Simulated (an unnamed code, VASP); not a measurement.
TiHgO3: results and run times by method

The system is a crystal of composition TiHgO3. A relaxation of cell and atoms at the r²SCAN level (10 atoms, 4×4×4 k mesh) finished in 55 min in VASP, with 1 MPI rank on an Intel Xeon.

Starting cell: 10 atoms, space group R-3c, edges of 5.438 Å, angles of 58.6°, 11.00 Å³ per atom. Relaxation of cell and atoms, computed with VASP 6.6.1. Further output: populations. Settings: plane waves to 600 eV with PAW (Hg, O, Ti_sv); a 4×4×4 k mesh; spin-polarised. r²SCAN took 55 min with 1 MPI rank on an Intel Xeon. Result: relaxed volume 11.49 Å³/atom, gap 1.77 eV.

The time of r²SCAN includes a first step with PBE, which took 3.8 min.

Starting cell: 10 atoms, space group R-3c, edges of 5.528 Å, angles of 58.6°, 11.56 Å³ per atom. Relaxation of cell and atoms, computed with the unnamed code. Settings: plane waves to 420 eV with PAW; a 6×6×6 k mesh; no spin polarisation; PBEsol. Result: relaxed volume 11.31 Å³/atom, gap 1.46 eV.

Each step of the r²SCAN run was launched with:
    mpirun -np 1 vasp_std > vasp.out

Times are wall-clock times, each measured once on a shared host, where other jobs can slow it. The unnamed code was a development build of December 2026. Gaps are read on the k mesh, which can miss the band edges. The results hold for the settings shown, and need not be converged.
